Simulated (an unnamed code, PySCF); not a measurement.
# The cost of calculations on C5H3NOS

C5H3NOS (SMILES N#Cc1ccc(O)s1) has 11 atoms, and is taken here as neutral and with spin multiplicity 1. A run at the CCSD(T)/def2-SVP level (131 basis functions) needed 22 s in the unnamed code, on 4 threads of an Arm Neoverse V1.

Neighbour distances include: C–S 1.74 to 1.76 Å, C–O 1.34 Å, C–N 1.17 Å, C–C 1.38 to 1.41 Å. Single points, computed with the unnamed code. Each run used 4 threads of an Arm Neoverse V1.
- MP2 (def2-TZVPP, 301 functions; 12 frozen orbitals): 8.7 s; energy −719.39400 hartree, correlation energy −1.37056 hartree
- CCSD(T) (def2-SVP, 131 functions; 12 frozen orbitals): 22 s; energy −718.70162 hartree, correlation energy −1.18968 hartree

No ratio is drawn from the two times, since the runs differ in settings.

Another geometry was used too. Neighbour distances include: C–S 1.71 to 1.84 Å, C–O 1.32 Å, C–N 1.12 Å, C–C 1.35 to 1.43 Å. The geometry need not be a minimum. NMR calculation, computed with PySCF 2.14.0 (with in-house routines). Settings: pcSseg-1 (158 functions); density fitting; PBE0. Result: mean C shielding 55.1 ppm, mean H shielding 25.41 ppm, HOMO–LUMO gap 4.98 eV.

Another geometry was used too. Neighbour distances include: C–S 1.74 to 1.75 Å, C–O 1.34 Å, C–N 1.15 Å, C–C 1.37 to 1.40 Å. Single point, computed with the unnamed code. Settings: def2-SVP (131 functions); no search from other starts. r²SCAN-D4 took 1.9 s on 4 threads of an Arm Neoverse V1. Result: energy −719.90182 hartree.

The CCSD(T)/def2-SVP run was launched with `dft run input.yaml --threads 4 --pin off --max-ram 7830MiB --events-out events.jsonl --progress --plain --runs-dir runs`.

Times are wall-clock times, each measured once on a shared host, where other jobs can slow it. The times of the unnamed code are those of a development build of December 2026. Unless noted, its times include a search for a lower state from other starts. Results belong to these settings; their convergence is not shown here.
